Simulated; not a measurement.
# Timings for BGePH4F: r²SCAN, CCSD(T) and more

BGePH4F (SMILES [F][Ge]1[BH2-][PH2+]1) has 8 atoms, and is taken here as neutral and with spin multiplicity 2. A run at the CCSD(T)/def2-SVP level (98 basis functions) needed 24 s, on 2 threads of an Intel Xeon Platinum 8259CL (Cascade Lake).

Neighbour distances include: Ge–P 2.49 Å, Ge–F 1.77 Å, B–Ge 2.40 Å, B–P 1.91 Å. Single points, run with an electronic-structure code. Settings: unrestricted. Each run used 2 threads of an Intel Xeon Platinum 8259CL (Cascade Lake).

| Method | Basis | Energy (hartree) | Correlation energy (hartree) | Dipole (D) | Wall time | Notes |
| --- | --- | --- | --- | --- | --- | --- |
| PBE0 | def2-TZVPD (210 functions) | −2544.99262 | – | 2.51 | 13 s | also forces |
| MP2 | def2-TZVPP (208 functions) | −2543.36126 | −0.74816 | – | 11 s | 16 frozen orbitals |
| CCSD(T) | def2-SVP (98 functions) | −2542.73258 | −0.66413 | – | 24 s | 16 frozen orbitals |

No ratio to PBE0/def2-TZVPD is drawn for MP2/def2-TZVPP or CCSD(T)/def2-SVP, since the runs differ in settings.

Another geometry was used too. Neighbour distances include: Ge–P 2.46 Å, Ge–F 1.84 Å, B–Ge 2.50 Å, B–P 1.87 Å. Single point, run with an electronic-structure code. Settings: def2-SVP (98 functions); unrestricted; no search from other starts. r²SCAN-D4 took 3.6 s on 2 threads of an Intel Xeon Platinum 8259CL (Cascade Lake). Result: energy −2544.88406 hartree.

The CCSD(T)/def2-SVP run was launched with `dft run input.yaml --threads 2 --pin off --max-ram 4350MiB --events-out events.jsonl --progress --plain --runs-dir runs`.

Each time is the wall time of a single run on a shared host, where other jobs can slow it. The times of the program are those of a development build of December 2026. Unless noted, its times include a search for a lower state from other starts. Results belong to these settings; their convergence is not shown here.
